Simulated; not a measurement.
# Pb3Se2F2: results and run times by method

Pb3Se2F2 has 7 atoms, and is taken here as neutral and with spin multiplicity 3, which need not be its ground state. A run at the r²SCAN-D4/def2-TZVP level (308 basis functions) finished in 96 s, on 4 threads of an Intel Xeon Platinum 8259CL (Cascade Lake), building on an earlier run. Every run below took under five minutes.

Neighbour distances: Pb–Pb 3.47 Å, Pb–Se 2.84 to 2.92 Å, Pb–F 2.24 to 2.42 Å. Single points, computed with an electronic-structure code. Settings: def2-TZVP (308 functions); unrestricted; no search from other starts; core potential. Hardware for each run: 4 threads of an Intel Xeon Platinum 8259CL (Cascade Lake).

| Method | Energy (hartree) | Wall time | Notes |
| --- | --- | --- | --- |
| PBE-D4 | −5580.95074 | 54 s |  |
| r²SCAN-D4 | −5581.90607 | 96 s | started from an earlier run |

No ratio is drawn from the two times, since the runs differ in settings.

The r²SCAN-D4 run was launched with `dft run in.yaml --threads 4 --pin off --events-out ev --progress --plain --max-ram 8704MiB`.

Each time is the wall time of a single run on a shared host, where other jobs can slow it. The times of the program are those of a development build of December 2026. The results hold for the settings shown, and need not be converged.
